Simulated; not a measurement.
# How long does CCSDT(Q) take for VO?

VO has 2 atoms, and is taken here as neutral and with spin multiplicity 6, which need not be its ground state. A run at the CCSDT(Q)/def2-TZVPP level (95 basis functions) needed 68 s, on one NVIDIA H100 GPU and 2 threads of an AMD EPYC 7R13 (Zen 3).

Neighbour distances: V–O 1.57 Å. Single points, computed with an electronic-structure code. Settings: def2-TZVPP (95 functions).

| Method | Energy (hartree) | Correlation energy (hartree) | Wall time | Hardware | Notes |
| --- | --- | --- | --- | --- | --- |
| LDA | −1016.38902 | – | 8.0 s | 1 × NVIDIA H100 + 2 threads, AMD EPYC 7R13 (Zen 3) | unrestricted |
| PBE | −1018.77596 | – | 24 s | 1 × NVIDIA H100 + 2 threads, AMD EPYC 7R13 (Zen 3) | unrestricted |
| r²SCAN | −1019.02091 | – | 9.0 s | 1 × NVIDIA H100 + 2 threads, AMD EPYC 7R13 (Zen 3) | unrestricted |
| HF | −1017.68065 | – | 15 s | 1 thread, AMD EPYC 7R13 (Zen 3) | unrestricted |
| B3LYP | −1019.09359 | – | 4.7 s | 1 × NVIDIA H100 + 2 threads, AMD EPYC 7R13 (Zen 3) | unrestricted |
| PBE0 | −1018.79367 | – | 10 s | 1 × NVIDIA H100 + 2 threads, AMD EPYC 7R13 (Zen 3) | unrestricted |
| ωB97M-V | −1018.98528 | – | 6.5 s | 1 × NVIDIA H100 + 2 threads, AMD EPYC 7R13 (Zen 3) | unrestricted |
| B2PLYP | −1018.75742 | – | 4.2 s | 1 × NVIDIA H100 + 2 threads, AMD EPYC 7R13 (Zen 3) | 10 frozen orbitals; unrestricted |
| RPA@PBE | −1018.14251 | −0.52348 | 6.5 s | 1 × NVIDIA H100 + 2 threads, AMD EPYC 7R13 (Zen 3) | 10 frozen orbitals; unrestricted |
| CCSD(T) | −1017.97656 | −0.30432 | 32 s | 1 × NVIDIA H100 + 2 threads, AMD EPYC 7R13 (Zen 3) | 10 frozen orbitals; restricted open-shell |
| CCSDT(Q) | −1017.98118 | −0.30894 | 68 s | 1 × NVIDIA H100 + 2 threads, AMD EPYC 7R13 (Zen 3) | 10 frozen orbitals; restricted open-shell |

No ratio to PBE is drawn for the higher levels, because of different settings or searches for a lower state. CCSDT(Q) lies 4.62 millihartree below CCSD(T). The T1 diagnostic reaches 0.070, so coupled cluster is less dependable here than usual.

The CCSDT(Q) run was launched with `dft run in.yaml --threads 2 --pin off --events-out ev --progress --plain --max-ram 16896MiB --backend cuda --devices 0, --max-vram 18GiB`.

Times are wall-clock times, each measured once on a host shared with other jobs, which makes it rough. Other jobs may have used the GPU too. The times of the program are those of a development build of December 2026. Unless noted, its times include a search for a lower state from other starts. Results belong to these settings; their convergence is not shown here.
